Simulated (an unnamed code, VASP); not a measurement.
# The cost of calculations on Cl

The system is a periodic cell of composition Cl. A run at the HSE06 level (1 atom, 1×1×1 k mesh) finished in 12 s in the unnamed code, on 4 threads of an Arm Neoverse V1.

Cell: 1 atom, edges of 14.000, 14.400 and 14.800 Å, angles of 90°. Single points, computed with the unnamed code. Settings: a 1×1×1 k mesh; spin-polarised; symmetry off. Each run used 4 threads of an Arm Neoverse V1.

| Method | Basis | Gap (eV) | Net moment (μB) | Wall time | Notes |
| --- | --- | --- | --- | --- | --- |
| PBEsol | PAW (another set), 420 eV | 0.27 | 1.00 | 28 s | also fields on a grid |
| RPBE | PAW (another set), 420 eV | 0.50 | 1.00 | 38 s | also fields on a grid |
| r²SCAN | PAW (another set), 500 eV | 1.27 | 1.00 | 17 min |  |
| HSE06 | PAW (another set), 420 eV | 2.53 | 1.00 | 12 s | also fields on a grid |
| PBE0 | PAW (another set), 420 eV | 3.34 | 1.00 | 10 s | also fields on a grid |

No ratio to PBEsol is drawn for r²SCAN, HSE06 or PBE0, because of different settings or searches for a lower state. The gap is 2.26 eV wider with HSE06 than with PBEsol.

The cell is the same as above. Single points with populations and fields on a grid, run with VASP 6.6.1. Settings: a 1×1×1 k mesh; spin-polarised; symmetry off.

| Method | Basis | Gap (eV) | Net moment (μB) | Hardware |
| --- | --- | --- | --- | --- |
| revPBE | PAW (Cl), 400 eV | none | 1.00 | 1 MPI rank, Intel Xeon |
| r²SCAN | PAW (Cl), 440 eV | none | 1.00 | 1 MPI rank, AMD EPYC (Zen 5) |
| HSE06 | PAW (Cl), 400 eV | 2.61 | 1.00 | 1 MPI rank, Intel Xeon |

HSE06 gives a gap of 2.61 eV where revPBE gives none.

The HSE06 (unnamed code) run was launched with `dft run input.yaml --threads 4 --pin off --max-ram 10240MiB --backend cpu --events-out ev --progress --plain --runs-dir out`.

Times are wall-clock times, each measured once on a host shared with other jobs, which makes it rough. The times of the unnamed code are those of a development build of December 2026. With spin, its times can include a search for a lower state. Gaps lie between the cell's highest filled and lowest empty level on the k mesh. Results belong to these settings; their convergence is not shown here.
